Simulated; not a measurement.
# What HF and r²SCAN cost for B3H4

B3H4 has 7 atoms, and is taken here with a charge of +1 and with spin multiplicity 1. A run at the r²SCAN-D4/def2-SVP level (62 basis functions) took 0.83 s, on 2 threads of an Arm Neoverse V1. Every run below took under ten seconds.

Neighbour distances: B–B 1.52 Å, B–H 1.15 to 1.33 Å. Single points, computed with an electronic-structure code. Hardware for each run: 2 threads of an Arm Neoverse V1.
- r²SCAN-D4 (def2-SVP, 62 functions; no search from other starts): 0.83 s; energy −76.39613 hartree
- HF (STO-3G, 19 functions): 0.06 s; energy −75.01939 hartree

No cost ratio is given, since the runs differ in settings.

The r²SCAN-D4/def2-SVP run was launched with `dft run input.yaml --threads 2 --pin off --max-ram 4350MiB --events-out events.jsonl --progress --plain --runs-dir runs`.

Times are wall-clock times, each measured once on a host shared with other jobs, which makes it rough. The times of the program are those of a development build of December 2026. Unless noted, its times include a search for a lower state from other starts. The results hold for the settings shown, and need not be converged.
